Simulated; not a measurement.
CH3F2NZn: results and run times by method

CH3F2NZn (SMILES C=[NH+][Zn-]([F])[F]) has 8 atoms, and is taken here as neutral and with spin multiplicity 3, which need not be its ground state. A run at the PBE0/def2-TZVPD level (232 basis functions) took 32 s, on 2 threads of an Intel Xeon at 2.7 GHz. Every run below took under a minute.

Neighbour distances include: Zn–F 1.77 to 1.80 Å, Zn–N 2.10 Å, C–N 1.27 Å, N–H 1.02 Å. Single point, run with an electronic-structure code. Settings: def2-TZVPD (232 functions); unrestricted. PBE0 took 32 s on 2 threads of an Intel Xeon at 2.7 GHz. Result: energy −2073.20370 hartree.

Another geometry was used too. Neighbour distances include: Zn–F 1.76 to 1.79 Å, Zn–N 2.10 Å, C–N 1.27 Å, N–H 1.02 Å. Single point, run with an electronic-structure code. Settings: def2-SVP (102 functions); unrestricted; no search from other starts. r²SCAN-D4 took 3.9 s on 2 threads of an Intel Xeon at 2.7 GHz. Result: energy −2072.99568 hartree.

The PBE0/def2-TZVPD run was launched with:
    dft run input.yaml --threads 2 --pin off --max-ram 4350MiB --events-out events.jsonl --progress --plain --runs-dir runs

Each time is the wall time of a single run on a host shared with other jobs, which makes it rough. The program was a development build of December 2026, and later builds may differ in speed. Unless noted, its times include a search for a lower state from other starts. Results belong to these settings; their convergence is not shown here.
